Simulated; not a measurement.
# The cost of calculations on C6H8OS

C6H8OS (SMILES C#CC1COCC1S) has 16 atoms, and is taken here as neutral and with spin multiplicity 1. A run at the CCSD(T)/def2-SVP level (156 basis functions) needed 2.0 min, on 2 threads of an Intel Xeon at 2.5 GHz (Skylake/Cascade Lake). Every run below took under five minutes.

Neighbour distances include: C–S 1.83 Å, C–O 1.41 to 1.42 Å, C–C 1.22 to 1.57 Å, S–H 1.35 Å. Single points, computed with an electronic-structure code. Each one ran with 2 threads of an Intel Xeon at 2.5 GHz (Skylake/Cascade Lake).
- MP2 (def2-TZVPP, 371 functions; 12 frozen orbitals): 55 s; energy −705.68250 hartree, correlation energy −1.38484 hartree
- CCSD(T) (def2-SVP, 156 functions; 12 frozen orbitals): 2.0 min; energy −705.03945 hartree, correlation energy −1.22595 hartree

No cost ratio is given, since the runs differ in settings.

Another geometry was used too. Neighbour distances include: C–S 1.83 Å, C–O 1.41 Å, C–C 1.20 to 1.55 Å, S–H 1.33 Å. Single point, run with an electronic-structure code. Settings: def2-SVP (156 functions); no search from other starts. r²SCAN-D4 took 7.8 s on 2 threads of an Intel Xeon at 2.5 GHz (Skylake/Cascade Lake). Result: energy −706.21827 hartree, HOMO–LUMO gap 5.51 eV.

The CCSD(T)/def2-SVP run was launched with `dft run input.yaml --threads 2 --pin off --max-ram 5220MiB --events-out events.jsonl --progress --plain --runs-dir runs`.

Each time is the wall time of a single run on a shared host, where other jobs can slow it. The program was a development build of December 2026, and later builds may differ in speed. Unless noted, its times include a search for a lower state from other starts. The results hold for the settings shown, and need not be converged.
